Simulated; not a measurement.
CH10AlNSi2: results and run times by method

CH10AlNSi2 (SMILES [CH3][AlH][N]([SiH3])[SiH3]) has 15 atoms, and is taken here as neutral and with spin multiplicity 1. A run at the CCSD(T)/def2-TZVPP level (328 basis functions) needed 6.5 s, on one NVIDIA H100 GPU and 2 threads of an AMD EPYC 7R13 (Zen 3). Every run below took under ten seconds.

Neighbour distances include: Si–N 1.73 to 1.74 Å, Al–N 1.80 Å, Al–C 1.95 Å, Si–H 1.49 Å. Single points, run with an electronic-structure code. Each one ran with one NVIDIA H100 GPU and 2 threads of an AMD EPYC 7R13 (Zen 3).

Method     Basis                       Energy (hartree)  Correlation energy (hartree)  HOMO–LUMO gap (eV)  Dipole (D)  Wall time  Notes
PBE-D4     def2-TZVPP (328 functions)  −919.85481        –                             4.87                1.07        2.4 s      also forces
r²SCAN-D4  def2-TZVPP (328 functions)  −920.29252        –                             5.49                1.08        2.6 s      also forces
B3LYP-D4   def2-TZVPP (328 functions)  −920.52822        –                             6.47                1.02        2.3 s      also forces
PBE0-D4    def2-TZVPP (328 functions)  −919.95601        –                             6.89                –           2.0 s
ωB97X-V    def2-TZVPP (328 functions)  −920.27239        –                             11.11               –           3.0 s
B2PLYP     def2-TZVPP (328 functions)  −919.98347        –                             –                   –           3.2 s      17 frozen orbitals
MP2        def2-QZVPP (624 functions)  −918.88550        −0.77625                      –                   –           4.7 s      17 frozen orbitals
CCSD(T)    def2-TZVPP (328 functions)  −918.90209        −0.82374                      –                   –           6.5 s      17 frozen orbitals

No ratio to PBE-D4/def2-TZVPP is drawn for the higher levels, because of different settings or a GPU on a shared host.

The CCSD(T)/def2-TZVPP run was launched with:
    dft run in.yaml --threads 2 --pin off --events-out ev --progress --plain --max-ram 22528MiB --backend cuda --devices 0, --max-vram 18GiB

Times are wall-clock times, each measured once on a shared host, where other jobs can slow it. Other jobs may have used the GPU too. The times of the program are those of a development build of December 2026. Unless noted, its times include a search for a lower state from other starts. Results belong to these settings; their convergence is not shown here.
